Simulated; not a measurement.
# Timings for AlNH4O2: PBE, CCSD(T) and more

AlNH4O2 has 8 atoms, and is taken here with a charge of +1 and with spin multiplicity 2. A run at the CCSD(T)/def2-SVP level (80 basis functions) needed 15 s, on 1 thread of an Arm Neoverse V1. Every run below took under a minute.

Neighbour distances: Al–O 1.65 Å, Al–N 1.94 Å, O–H 0.96 Å, N–H 1.03 Å. Single points, run with an electronic-structure code. Settings: def2-SVP (80 functions); unrestricted. Each run used 1 thread of an Arm Neoverse V1.

| Method | Energy (hartree) | Correlation energy (hartree) | Wall time | Notes |
| --- | --- | --- | --- | --- |
| PBE | −449.25014 | – | 5.7 s |  |
| SVWN5 | −447.02310 | – | 2.8 s |  |
| r²SCAN | −449.49084 | – | 9.0 s |  |
| HF | −448.05836 | – | 1.0 s |  |
| B3LYP | −449.63729 | – | 3.9 s |  |
| PBE0-D4 | −449.28071 | – | 3.9 s |  |
| ωB97M-V | −449.53141 | – | 17 s |  |
| B2PLYP | −449.31712 | – | 4.5 s | 8 frozen orbitals |
| MP2 | −448.62355 | −0.56519 | 1.1 s | 8 frozen orbitals |
| RPA@PBE | −448.90325 | −0.90834 | 8.7 s | 8 frozen orbitals |
| CCSD(T) | −448.66334 | −0.60498 | 15 s | 8 frozen orbitals |

No ratio to PBE is drawn for the higher levels, because of different settings or searches for a lower state. MP2 gives 93 % of the correlation energy of CCSD(T).

The CCSD(T) run was launched with `dft run in.yaml --threads 1 --pin off --max-ram 3480MiB --events-out events.jsonl --progress --plain --runs-dir runs`.

Times are wall-clock times, each measured once on a shared host, where other jobs can slow it. The times of the program are those of a development build of December 2026. Unless noted, its times include a search for a lower state from other starts. Results belong to these settings; their convergence is not shown here.
